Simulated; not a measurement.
# NHSeS at 2 levels of theory: results, times and hardware

NHSeS (SMILES [nH]1s[se]1) has 4 atoms, and is taken here as neutral and with spin multiplicity 1. A run at the r²SCAN-D4/def2-SVP level (69 basis functions) finished in 0.84 s, on 1 thread of an Intel Xeon 6975P-C (Granite Rapids).

Neighbour distances: Se–S 2.15 Å, N–Se 1.89 Å, N–S 1.74 Å, N–H 1.02 Å. Single points, run with an electronic-structure code. Each run used 1 thread of an Intel Xeon 6975P-C (Granite Rapids).
- r²SCAN-D4 (def2-SVP, 69 functions; no search from other starts): 0.84 s; energy −2854.50183 hartree
- HF (STO-3G, 33 functions): 0.14 s; energy −2820.98565 hartree

No cost ratio is given, since the runs differ in settings.

The r²SCAN-D4/def2-SVP run was launched with `dft run input.yaml --threads 1 --pin off --max-ram 2610MiB --events-out events.jsonl --progress --plain --runs-dir runs`.

Times are wall-clock times, each measured once on a shared host, where other jobs can slow it. The times of the program are those of a development build of December 2026. Unless noted, its times include a search for a lower state from other starts. Results belong to these settings; their convergence is not shown here.
